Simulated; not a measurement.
# What HF and r²SCAN cost for GeSiAsH5

GeSiAsH5 has 8 atoms, and is taken here as neutral and with spin multiplicity 1. A run at the r²SCAN-D4/def2-SVP level (107 basis functions) took 1.0 s, on 2 threads of an Intel Xeon 6975P-C (Granite Rapids). Every run below took under ten seconds.

Neighbour distances include: Ge–As 2.56 Å, Si–As 2.81 Å, Ge–Si 2.32 Å, As–H 1.51 Å. Single points, computed with an electronic-structure code. Each one ran with 2 threads of an Intel Xeon 6975P-C (Granite Rapids).

| Method | Basis | Energy (hartree) | HOMO–LUMO gap (eV) | Wall time | Notes |
| --- | --- | --- | --- | --- | --- |
| r²SCAN-D4 | def2-SVP (107 functions) | −4604.67312 | 3.43 | 1.0 s | no search from other starts |
| HF | STO-3G (50 functions) | −4549.46720 | – | 0.20 s |  |

No ratio is drawn from the two times, since the runs differ in settings.

The r²SCAN-D4/def2-SVP run was launched with `dft run input.yaml --threads 2 --pin off --max-ram 4350MiB --events-out events.jsonl --progress --plain --runs-dir runs`.

Times are wall-clock times, each measured once on a shared host, where other jobs can slow it. The program was a development build of December 2026, and later builds may differ in speed. Unless noted, its times include a search for a lower state from other starts. Results belong to these settings; their convergence is not shown here.
